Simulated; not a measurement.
# How long does r²SCAN take for C2H8Si2?

C2H8Si2 (SMILES CC[SiH][SiH2+]) has 12 atoms, and is taken here with a charge of +1 and with spin multiplicity 2. A run at the r²SCAN-D4/def2-SVP level (104 basis functions) took 3.3 s, on 2 threads of an Arm Neoverse V1. Every run below took under ten seconds.

Neighbour distances include: Si–Si 2.26 Å, Si–C 1.90 Å, C–C 1.53 Å, Si–H 1.46 Å. Single points, run with an electronic-structure code. Settings: unrestricted. Hardware for each run: 2 threads of an Arm Neoverse V1.
- r²SCAN-D4 (def2-SVP, 104 functions; no search from other starts): 3.3 s; energy −659.32975 hartree
- HF (STO-3G, 36 functions): 0.28 s; energy −650.45684 hartree

No ratio is drawn from the two times, since the runs differ in settings.

The r²SCAN-D4/def2-SVP run was launched with `dft run input.yaml --threads 2 --pin off --max-ram 4350MiB --events-out events.jsonl --progress --plain --runs-dir runs`.

Times are wall-clock times, each measured once on a host shared with other jobs, which makes it rough. The times of the program are those of a development build of December 2026. Unless noted, its times include a search for a lower state from other starts. The results hold for the settings shown, and need not be converged.
